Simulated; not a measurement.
# Timings for HfN3H7ClF: PBE and PBE0

HfN3H7ClF has 13 atoms, and is taken here as neutral and with spin multiplicity 1. A geometry optimisation at the PBE0-D4/def2-SVP level (141 basis functions) needed 24 s, on 4 threads of an Arm Neoverse V2. Every run below took under five minutes.

Neighbour distances at the start: Hf–F 1.97 Å, Hf–N 2.03 Å, Cl–H 1.33 Å, N–H 1.02 Å. No bond of normal length joins HfN3H6F and HCl, which come within 2.11 Å. Geometry optimisation, run with an electronic-structure code. Settings: def2-SVP (141 functions); core potential. PBE0-D4 took 24 s on 4 threads of an Arm Neoverse V2. Result: energy −775.94956 hartree, dipole 2.50 D.

Neighbour distances at the start: Hf–F 1.93 Å, Hf–N 2.04 to 2.17 Å, Cl–H 1.35 Å, N–H 1.03 to 1.04 Å. No bond of normal length joins HfN3H6F and HCl, which come within 2.25 Å. Geometry optimisation, computed with an electronic-structure code. Settings: def2-SVP (141 functions); core potential. PBE-D4 took 62 s on 4 threads of an Arm Neoverse V1. Result: energy −776.00137 hartree, dipole 6.49 D.

The PBE0-D4 run was launched with `dft run input.yaml --threads 4 --pin off --max-ram 5120MiB --backend cpu --events-out ev --progress --plain --runs-dir out`.

Each time is the wall time of a single run on a shared host, where other jobs can slow it. The program was a development build of December 2026, and later builds may differ in speed. Unless noted, its times include a search for a lower state from other starts. Results belong to these settings; their convergence is not shown here.
